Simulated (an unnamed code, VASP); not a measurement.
# What r²SCAN cost for ZrSnTe3

The system is a crystal of composition ZrSnTe3. A relaxation of cell and atoms at the r²SCAN+rVV10 level (10 atoms, 4×4×4 k mesh) finished in 73 s in the unnamed code, on 4 threads of an Arm Neoverse V1.

Starting cell: 10 atoms, space group I4/mcm, edges of 7.621 Å, angles of 120.8°, 120.8° and 88.6°, 30.91 Å³ per atom. Relaxation of cell and atoms, run with the unnamed code. Settings: plane waves to 500 eV with PAW; a 4×4×4 k mesh; no spin polarisation. r²SCAN+rVV10 took 73 s on 4 threads of an Arm Neoverse V1. Result: relaxed volume 31.66 Å³/atom, no gap.

The cell is the same as at the start above. Single point with forces and stress, computed with VASP 6.6.1. Settings: plane waves to 500 eV with PAW (Sn_d, Te, Zr_sv); a 4×4×4 k mesh; no spin polarisation; PBEsol. Result: no gap, pressure 0.0 GPa, largest force 0.008 eV/Å.

The r²SCAN+rVV10 run was launched with `dft run input.yaml --threads 4 --pin off --max-ram 4608MiB --backend cpu --events-out ev --progress --plain --runs-dir out`.

Times are wall-clock times, each measured once on a host shared with other jobs, which makes it rough. The times of the unnamed code are those of a development build of December 2026. Results belong to these settings; their convergence is not shown here.
